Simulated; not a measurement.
# How long does HSE06 take for Be31S32?

The system is a supercell of composition Be31S32 with a charge of +1 per cell. A run at the HSE06 level (63 atoms, 1×1×1 shifted k mesh) finished in 2.4 min, on one NVIDIA H100 GPU and 2 threads of an AMD EPYC 7R13 (Zen 3).

Cell: 63 atoms, edges of 9.676 Å, angles of 90°, 14.38 Å³ per atom. Single points with forces, populations and analysis of states, run with an electronic-structure code. Settings: a 1×1×1 shifted k mesh; spin-polarised; symmetry off. Each one ran with one NVIDIA H100 GPU and 2 threads of an AMD EPYC 7R13 (Zen 3).
- r²SCAN (plane waves to 500 eV with PAW): 57 s; no gap, largest force 0.315 eV/Å, net moment 1.98 μB
- HSE06 (plane waves to 420 eV with PAW): 2.4 min; largest force 0.374 eV/Å

No ratio is drawn from the two times, since the runs differ in settings. At one k point in this cell, the results of HSE06 may be off. A busy host probably lengthened the run of r²SCAN.

The HSE06 run was launched with `dft run in.yaml --threads 2 --pin off --max-ram 30400MiB --runs-dir r --events-out ev --progress --plain --backend cuda --devices 0, --max-vram 18GiB`.

Times are wall-clock times, each measured once on a host shared with other jobs, which makes it rough. Other jobs may have used the GPU too. The times of the program are those of a development build of December 2026. With spin, its times can include a search for a lower state. The 1×1×1 mesh is coarse, and a denser one would cost more. Some runs may not have reached the lowest state. The results hold for the settings shown, and need not be converged.
